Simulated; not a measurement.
# C2HPSi: results and run times by method

C2HPSi has 5 atoms, and is taken here as neutral and with spin multiplicity 1. A run at the r²SCAN-D4/def2-SVP level (69 basis functions) needed 1.0 s, on 1 thread of an Intel Xeon 6975P-C (Granite Rapids).

Neighbour distances include: Si–P 2.22 Å, C–P 1.77 to 2.01 Å, Si–C 1.91 Å, C–C 1.39 Å. Single points, computed with an electronic-structure code. Each one ran with 1 thread of an Intel Xeon 6975P-C (Granite Rapids).
- r²SCAN-D4 (def2-SVP, 69 functions; no search from other starts): 1.0 s; energy −707.15480 hartree, HOMO–LUMO gap 2.41 eV
- HF (STO-3G, 29 functions): 0.12 s; energy −697.70864 hartree

No cost ratio is given, since the runs differ in settings.

The r²SCAN-D4/def2-SVP run was launched with `dft run input.yaml --threads 1 --pin off --max-ram 2610MiB --events-out events.jsonl --progress --plain --runs-dir runs`.

Times are wall-clock times, each measured once on a shared host, where other jobs can slow it. The program was a development build of December 2026, and later builds may differ in speed. Unless noted, its times include a search for a lower state from other starts. Results belong to these settings; their convergence is not shown here.
